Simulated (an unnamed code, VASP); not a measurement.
The cost of calculations on Ag31Cl32

The system is a supercell of composition Ag31Cl32 with a charge of −1 per cell. A run at the HSE06 level (63 atoms, 1×1×1 shifted k mesh) needed 27 s in the unnamed code, on one NVIDIA GB200 GPU and 8 threads of an Arm Neoverse V2.

Cell: 63 atoms, edges of 10.895 Å, angles of 90°, 20.53 Å³ per atom. Single point with forces, populations and analysis of states, computed with the unnamed code. Settings: plane waves to 420 eV with PAW; a 1×1×1 shifted k mesh; no spin polarisation; symmetry off. HSE06 took 27 s on one NVIDIA GB200 GPU and 8 threads of an Arm Neoverse V2. Result: gap 3.40 eV, largest force 0.172 eV/Å.

Cell: 63 atoms, edges of 10.895 Å, angles of 90°, 20.53 Å³ per atom. Its atoms' positions may differ from those above. Single point with forces and stress, run with VASP 6.6.1. Settings: plane waves to 400 eV with PAW (Ag, Cl); a 1×1×1 shifted k mesh; no spin polarisation; symmetry off; PBEsol. Result: largest force 0.023 eV/Å.

The HSE06 run was launched with:
    dft run in.yaml --threads 8 --pin off --max-ram 118750MiB --runs-dir r --events-out ev --progress --plain --backend cuda --devices 0, --max-vram 170GiB

Each time is the wall time of a single run on a shared host, where other jobs can slow it. Other jobs may have used the GPU too. The times of the unnamed code are those of a development build of December 2026. Gaps lie between the cell's highest filled and lowest empty level on the k mesh. Results belong to these settings; their convergence is not shown here.
